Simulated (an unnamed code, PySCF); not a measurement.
# Timings for C7H9P: r²SCAN, CCSD(T) and more

C7H9P (SMILES Cc1ccc(C)pc1) has 17 atoms, and is taken here as neutral and with spin multiplicity 1. A run at the CCSD(T)/def2-SVP level (161 basis functions) finished in 89 s in the unnamed code, on 2 threads of an Arm Neoverse V2.

Neighbour distances: C–P 1.73 to 1.74 Å, C–C 1.39 to 1.51 Å, C–H 1.09 to 1.10 Å. Single points, run with the unnamed code. Hardware for each run: 2 threads of an Arm Neoverse V2.
- MP2 (def2-TZVPP, 385 functions; 12 frozen orbitals): 28 s; energy −612.44033 hartree, correlation energy −1.29120 hartree
- CCSD(T) (def2-SVP, 161 functions; 12 frozen orbitals): 89 s; energy −611.90933 hartree, correlation energy −1.17003 hartree

No ratio is drawn from the two times, since the runs differ in settings.

Another geometry was used too. Neighbour distances: C–P 1.73 to 1.74 Å, C–C 1.38 to 1.50 Å, C–H 1.08 to 1.09 Å. NMR calculation with field gradients and a triplet excitation, run with PySCF 2.14.0 (with in-house routines). Settings: 6-311G** (206 functions); density fitting; HSE06. Result: mean C shielding 74.1 ppm, mean H shielding 27.51 ppm, HOMO–LUMO gap 4.75 eV.

Neighbour distances: C–P 1.73 to 1.74 Å, C–C 1.38 to 1.50 Å, C–H 1.08 to 1.09 Å. Single point, computed with the unnamed code. Settings: def2-SVP (161 functions); no search from other starts. r²SCAN-D4 took 4.2 s on 2 threads of an Arm Neoverse V2. Result: energy −613.01883 hartree, HOMO–LUMO gap 4.13 eV.

The CCSD(T)/def2-SVP run was launched with `dft run input.yaml --threads 2 --pin off --max-ram 5220MiB --events-out events.jsonl --progress --plain --runs-dir runs`.

Each time is the wall time of a single run on a shared host, where other jobs can slow it. The times of the unnamed code are those of a development build of December 2026. Unless noted, its times include a search for a lower state from other starts. The results hold for the settings shown, and need not be converged.
